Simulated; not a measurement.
The cost of calculations on AlH4Br

AlH4Br has 6 atoms, and is taken here as neutral and with spin multiplicity 1. A run at the CCSD(T)/def2-TZVPP level (146 basis functions) took 15 s, on 2 threads of an Intel Xeon Platinum 8375C (Ice Lake). Every run below took under a minute.

Neighbour distances: Al–Br 2.27 Å, Al–H 1.58 Å, H–H 0.76 Å. No bond of normal length joins AlH2Br and H2, which come within 2.28 Å. The geometry need not be a minimum. Single points, computed with an electronic-structure code. Hardware for each run: 2 threads of an Intel Xeon Platinum 8375C (Ice Lake).

Method     Basis                       Energy (hartree)  Correlation energy (hartree)  HOMO–LUMO gap (eV)  Wall time  Notes
BLYP-D4    def2-TZVPP (146 functions)  −2819.04255       –                             –                   1.6 s
PBE-D4     def2-TZVPP (146 functions)  −2818.48211       –                             –                   1.3 s
B97M-V     def2-TZVPP (146 functions)  −2818.50151       –                             –                   6.0 s
r²SCAN-D4  def2-TZVPP (146 functions)  −2818.97338       –                             –                   2.8 s
HF         STO-3G (31 functions)       −2786.00853       –                             –                   0.20 s
B3LYP-D4   def2-TZVPP (146 functions)  −2819.08372       –                             –                   1.8 s
PBE0-D4    def2-TZVPP (146 functions)  −2818.60095       –                             7.17                2.1 s
ωB97M-V    def2-TZVPP (146 functions)  −2818.84034       –                             –                   6.0 s
B2PLYP     def2-TZVPP (146 functions)  −2818.51237       –                             –                   3.4 s      14 frozen orbitals
MP2        def2-QZVPP (279 functions)  −2817.47164       −0.71753                      –                   12 s       14 frozen orbitals
RPA@PBE    def2-TZVPP (146 functions)  −2817.32863       −0.66325                      –                   2.8 s      14 frozen orbitals
CCSD(T)    def2-TZVPP (146 functions)  −2817.12816       −0.43126                      –                   15 s       14 frozen orbitals

On like hardware and at like settings, B2PLYP/def2-TZVPP took about 2.6 times as long as PBE-D4/def2-TZVPP, RPA@PBE/def2-TZVPP about 2.1 times and CCSD(T)/def2-TZVPP about 11 times. No ratio to PBE-D4/def2-TZVPP is drawn for MP2/def2-QZVPP, since the runs differ in settings.

The CCSD(T)/def2-TZVPP run was launched with:
    dft run in.yaml --threads 2 --pin off --events-out ev --progress --plain --max-ram 4352MiB

Each time is the wall time of a single run on a shared host, where other jobs can slow it. The program was a development build of December 2026, and later builds may differ in speed. Unless noted, its times include a search for a lower state from other starts. The results hold for the settings shown, and need not be converged.
